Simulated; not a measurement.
# The cost of calculations on SiNHOBrCl

SiNHOBrCl (SMILES Cl[Si]1(Br)NO1) has 6 atoms, and is taken here as neutral and with spin multiplicity 1. A run at the CCSD(T)/def2-SVP level (101 basis functions) finished in 36 s, on 1 thread of an AMD EPYC (Zen 3). Every run below took under a minute.

Neighbour distances include: Si–Br 2.18 Å, Si–Cl 2.02 Å, Si–O 1.64 Å, Si–N 1.72 Å. Single points, run with an electronic-structure code. Each run used 1 thread of an AMD EPYC (Zen 3).

| Method | Basis | Energy (hartree) | Correlation energy (hartree) | HOMO–LUMO gap (eV) | Dipole (D) | Wall time | Notes |
| --- | --- | --- | --- | --- | --- | --- | --- |
| PBE0 | def2-TZVPD (232 functions) | −3453.85375 | – | 6.49 | 2.28 | 48 s | also forces |
| MP2 | def2-TZVPP (208 functions) | −3451.88317 | −1.01625 | – | – | 25 s | 21 frozen orbitals |
| CCSD(T) | def2-SVP (101 functions) | −3450.95780 | −0.84973 | – | – | 36 s | 21 frozen orbitals |

No ratio to PBE0/def2-TZVPD is drawn for MP2/def2-TZVPP or CCSD(T)/def2-SVP, since the runs differ in settings.

Another geometry was used too. Neighbour distances include: Si–Br 2.17 Å, Si–Cl 1.98 Å, Si–O 1.63 Å, Si–N 1.71 Å. Single point, run with an electronic-structure code. Settings: def2-SVP (101 functions); no search from other starts. r²SCAN-D4 took 7.5 s on 1 thread of an AMD EPYC (Zen 3). Result: energy −3453.68563 hartree, HOMO–LUMO gap 4.26 eV.

The CCSD(T)/def2-SVP run was launched with `dft run input.yaml --threads 1 --pin off --max-ram 2610MiB --events-out events.jsonl --progress --plain --runs-dir runs`.

Each time is the wall time of a single run on a host shared with other jobs, which makes it rough. The program was a development build of December 2026, and later builds may differ in speed. Unless noted, its times include a search for a lower state from other starts. The results hold for the settings shown, and need not be converged.
